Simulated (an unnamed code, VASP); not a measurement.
# Mg3C2 at 2 levels of theory: results, times and hardware

The system is a crystal of composition Mg3C2. A run at the r²SCAN level (10 atoms, 4×4×4 k mesh) finished in 11 s in the unnamed code, on 1 thread of an Arm Neoverse V1.

Cell: 10 atoms, space group Pn-3m, edges of 5.314 Å, angles of 90°, 15.00 Å³ per atom. Single point with forces and stress, computed with the unnamed code. Settings: plane waves to 500 eV with PAW; a 4×4×4 k mesh; no spin polarisation. r²SCAN took 11 s on 1 thread of an Arm Neoverse V1. Result: no gap, pressure −1.2 GPa.

Another cell: 10 atoms, space group Pn-3m, edges of 5.456 Å, angles of 90°, 16.25 Å³ per atom. Single point, computed with VASP 6.6.1. Settings: plane waves to 600 eV with PAW (C, Mg); a 6×6×6 k mesh; no spin polarisation; PBE, with 1 MPI rank on an AMD EPYC (Zen 5). Result: no gap, pressure −5.2 GPa.

The r²SCAN run was launched with `dft run input.yaml --threads 1 --pin off --max-ram 2560MiB --backend cpu --events-out ev --progress --plain --runs-dir out`.

Each time is the wall time of a single run on a host shared with other jobs, which makes it rough. The unnamed code was a development build of December 2026, and later builds may differ in speed. The results hold for the settings shown, and need not be converged.
